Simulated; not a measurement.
# How long does PBE0 take for BCl3F?

BCl3F has 5 atoms, and is taken here as neutral and with spin multiplicity 2. A geometry optimisation at the PBE0-D4/def2-SVP level (82 basis functions) finished in 5.8 min, on 2 threads of an Arm Neoverse V2. Every run below took under ten minutes.

Neighbour distances at the start: B–Cl 1.73 to 1.82 Å. No bond of normal length joins BCl3 and F, which come within 2.70 Å. Geometry optimisation, run with an electronic-structure code. Settings: def2-SVP (82 functions); unrestricted. PBE0-D4 took 5.8 min on 2 threads of an Arm Neoverse V2. Result: energy −1504.27047 hartree, dipole 0.46 D.

Neighbour distances at the start: B–Cl 1.74 to 1.82 Å. No bond of normal length joins BCl3 and F, which come within 2.69 Å. Geometry optimisation, computed with an electronic-structure code. Settings: def2-SVP (82 functions); unrestricted. PBE-D4 took 90 s on 2 threads of an Arm Neoverse V2. Result: energy −1504.17032 hartree, dipole 0.97 D.

The PBE0-D4 run was launched with `dft run input.yaml --threads 2 --pin off --max-ram 3072MiB --backend cpu --events-out ev --progress --plain --runs-dir out`.

Each time is the wall time of a single run on a host shared with other jobs, which makes it rough. The program was a development build of December 2026, and later builds may differ in speed. Unless noted, its times include a search for a lower state from other starts. The results hold for the settings shown, and need not be converged.
